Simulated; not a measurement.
# Mg7ZnO8 at 2 levels of theory: results, times and hardware

The system is a periodic cell of composition Mg7ZnO8. A run at the HSE06 level (64 atoms, 1×1×1 k mesh) finished in 3.0 min, on 7 threads of an Arm Neoverse V2. Every run below took under five minutes.

Cell: 64 atoms, space group P1, edges of 8.441 Å, angles of 90°, 9.40 Å³ per atom. Single points with forces, populations and analysis of states, computed with an electronic-structure code. Settings: a 1×1×1 k mesh; no spin polarisation. Each one ran with 7 threads of an Arm Neoverse V2.

| Method | Basis | Gap (eV) | Largest force (eV/Å) | Wall time |
| --- | --- | --- | --- | --- |
| r²SCAN | PAW, 500 eV | 4.39 | 0.050 | 16 s |
| HSE06 | PAW, 420 eV | 5.50 | 0.076 | 3.0 min |

No ratio is drawn from the two times, since the runs differ in settings.

Times are wall-clock times, each measured once on a host shared with other jobs, which makes it rough. The program was a development build of December 2026, and later builds may differ in speed. Gaps are read on the k mesh, which can miss the band edges. The 1×1×1 mesh is coarse, and a denser one would cost more. Results belong to these settings; their convergence is not shown here.
